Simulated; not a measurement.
# Cd31Te32: results and run times by method

The system is a supercell of composition Cd31Te32 with a charge of −2 per cell. A run at the HSE06 level (63 atoms, 1×1×1 shifted k mesh) needed 73 s, on one NVIDIA GB200 GPU and 8 threads of an Arm Neoverse V2. Every run below took under five minutes.

Cell: 63 atoms, edges of 12.979 Å, angles of 90°, 34.70 Å³ per atom. Single point with forces, populations and analysis of states, computed with an electronic-structure code. Settings: plane waves to 420 eV with PAW; a 1×1×1 shifted k mesh; no spin polarisation; symmetry off. HSE06 took 73 s on one NVIDIA GB200 GPU and 8 threads of an Arm Neoverse V2. Result: gap 2.50 eV, largest force 0.076 eV/Å.

Starting cell: 63 atoms, edges of 12.979 Å, angles of 90°, 34.70 Å³ per atom. Its atoms' positions may differ from those above. Relaxation of the atoms, computed with an electronic-structure code. Further output: populations. Settings: plane waves to 420 eV with PAW; a 1×1×1 shifted k mesh; no spin polarisation; symmetry off. PBEsol took 5.6 s on one NVIDIA GB200 GPU and 8 threads of an Arm Neoverse V2. Result: gap 1.63 eV.

The HSE06 run was launched with `dft run in.yaml --threads 8 --pin off --max-ram 118750MiB --runs-dir r --events-out ev --progress --plain --backend cuda --devices 0, --max-vram 170GiB`.

Each time is the wall time of a single run on a host shared with other jobs, which makes it rough. Other jobs may have used the GPU too. The times of the program are those of a development build of December 2026. Gaps lie between the cell's highest filled and lowest empty level on the k mesh. The results hold for the settings shown, and need not be converged.
